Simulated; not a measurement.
What PBE and CCSD(T) cost for CH8AlNOSi

CH8AlNOSi has 13 atoms, and is taken here as neutral and with spin multiplicity 1. A run at the CCSD(T)/def2-TZVPP level (289 basis functions) took 4.4 min, on 4 threads of an Arm Neoverse V1. Every run below took under five minutes.

Neighbour distances include: Al–Si 2.71 Å, Si–N 1.82 Å, Al–N 2.08 Å, Si–C 1.85 Å. Single points, run with an electronic-structure code. Each one ran with 4 threads of an Arm Neoverse V1.

Method     Basis                       Energy (hartree)  Correlation energy (hartree)  HOMO–LUMO gap (eV)  Dipole (D)  Wall time  Notes
PBE-D4     def2-TZVPP (289 functions)  −704.43847        –                             4.09                3.82        3.4 s      also forces
r²SCAN-D4  def2-TZVPP (289 functions)  −704.78162        –                             4.72                3.94        7.0 s      also forces
B3LYP-D4   def2-TZVPP (289 functions)  −704.99418        –                             5.67                3.97        7.0 s      also forces
PBE0-D4    def2-TZVPP (289 functions)  −704.50208        –                             6.10                –           4.2 s
ωB97X-V    def2-TZVPP (289 functions)  −704.78879        –                             10.29               –           11 s
B2PLYP     def2-TZVPP (289 functions)  −704.55410        –                             –                   –           7.5 s      13 frozen orbitals
MP2        def2-QZVPP (551 functions)  −703.72388        −0.90393                      –                   –           39 s       13 frozen orbitals
CCSD(T)    def2-TZVPP (289 functions)  −703.72028        −0.92475                      –                   –           4.4 min    13 frozen orbitals

On like hardware and at like settings, r²SCAN-D4/def2-TZVPP took about 2.1 times as long as PBE-D4/def2-TZVPP, and B3LYP-D4/def2-TZVPP about 2.1 times. No ratio to PBE-D4/def2-TZVPP is drawn for the other higher levels, since the runs differ in settings.

The CCSD(T)/def2-TZVPP run was launched with:
    dft run in.yaml --threads 4 --pin off --events-out ev --progress --plain --max-ram 10444MiB

Times are wall-clock times, each measured once on a host shared with other jobs, which makes it rough. The times of the program are those of a development build of December 2026. Unless noted, its times include a search for a lower state from other starts. Results belong to these settings; their convergence is not shown here.
